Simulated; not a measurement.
# V23Si48 at 2 levels of theory: results, times and hardware

The system is a supercell of composition V23Si48. A relaxation of the atoms at the r²SCAN level (71 atoms, 6×6×2 k mesh) took 20 min, on 8 threads of an AMD EPYC 7R43 (Zen 3).

Starting cell: 71 atoms, edges of 9.065, 9.065 and 12.640 Å, angles of 90°, 90° and 120°, 12.67 Å³ per atom. Relaxation of the atoms, run with an electronic-structure code. Further output: fields on a grid. Settings: plane waves to 500 eV with PAW; a 6×6×2 k mesh; no spin polarisation. r²SCAN took 20 min on 8 threads of an AMD EPYC 7R43 (Zen 3). Result: no gap.

Another structure of this composition, at the start: 71 atoms, edges of 9.048, 9.048 and 12.633 Å, angles of 90°, 90° and 120°, 12.62 Å³ per atom. Relaxation of the atoms, run with an electronic-structure code. Further output: fields on a grid. Settings: plane waves to 420 eV with PAW; a 6×6×2 k mesh; no spin polarisation. PBEsol took 9.7 min on 8 threads of an Intel Xeon Platinum 8175M (Skylake). Result: no gap.

The r²SCAN run was launched with `dft run input.yaml --threads 8 --pin off --max-ram 34816MiB --backend cpu --events-out ev --progress --plain --runs-dir out`.

Each time is the wall time of a single run on a shared host, where other jobs can slow it. The times of the program are those of a development build of December 2026. The results hold for the settings shown, and need not be converged.
